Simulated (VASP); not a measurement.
Timings for Sc: PBEsol and r²SCAN

The system is a crystal of composition Sc. A run at the r²SCAN level (4 atoms, 4×4×4 k mesh) took 3.5 min in VASP, with 1 MPI rank on an Intel Xeon.

Cell: 4 atoms, space group Cmce, edges of 4.909, 4.909 and 4.996 Å, angles of 90°, 90° and 118.9°, 26.35 Å³ per atom. Single points with forces, stress and fields on a grid, run with VASP 6.6.1. Settings: a 4×4×4 k mesh; no spin polarisation.

Method  Basis                Gap (eV)  Pressure (GPa)  Largest force (eV/Å)  Wall time  Hardware
PBEsol  PAW (Sc_sv), 520 eV  none      1.3             0.234                 61 s       1 MPI rank, Intel Xeon Platinum 8375C (Ice Lake)
r²SCAN  PAW (Sc_sv), 550 eV  none      3.2             0.245                 3.5 min    1 MPI rank, Intel Xeon

No ratio is drawn from the two times, since the runs differ in hardware and settings. The time of r²SCAN includes a first step with PBE, which took 62 s.

Each step of the r²SCAN run was launched with:
    mpirun -np 1 vasp_std > vasp.out

Times are wall-clock times, each measured once on a host shared with other jobs, which makes it rough. The results hold for the settings shown, and need not be converged.
